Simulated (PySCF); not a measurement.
# How long does PBE0 take for C5H10SSi?

C5H10SSi (SMILES CC1C=C(S[SiH3])C1) has 17 atoms, and is taken here as neutral and with spin multiplicity 1. An NMR calculation at the PBE0/pcSseg-1 level (183 basis functions) took 29 s in PySCF, on 1 thread of an Arm Neoverse V2. Every run below took under a minute.

Neighbour distances include: Si–S 2.15 Å, C–S 1.75 Å, C–C 1.35 to 1.56 Å, Si–H 1.49 Å. NMR calculations, run with PySCF 2.14.0 (with in-house routines). Settings: pcSseg-1 (183 functions); density fitting. Each one ran with 1 thread of an Arm Neoverse V2.

| Method | Mean C shielding (ppm) | Mean H shielding (ppm) | HOMO–LUMO gap (eV) | Wall time | Notes |
| --- | --- | --- | --- | --- | --- |
| PBE0 | 106.2 | 28.19 | 6.56 | 29 s | also field gradients |
| ωB97X-D | 106.2 | 28.34 | 10.10 | 34 s |  |

No ratio is drawn from the two times, since the runs differ in settings.

Times are wall-clock times, each measured once on a shared host, where other jobs can slow it. The results hold for the settings shown, and need not be converged.
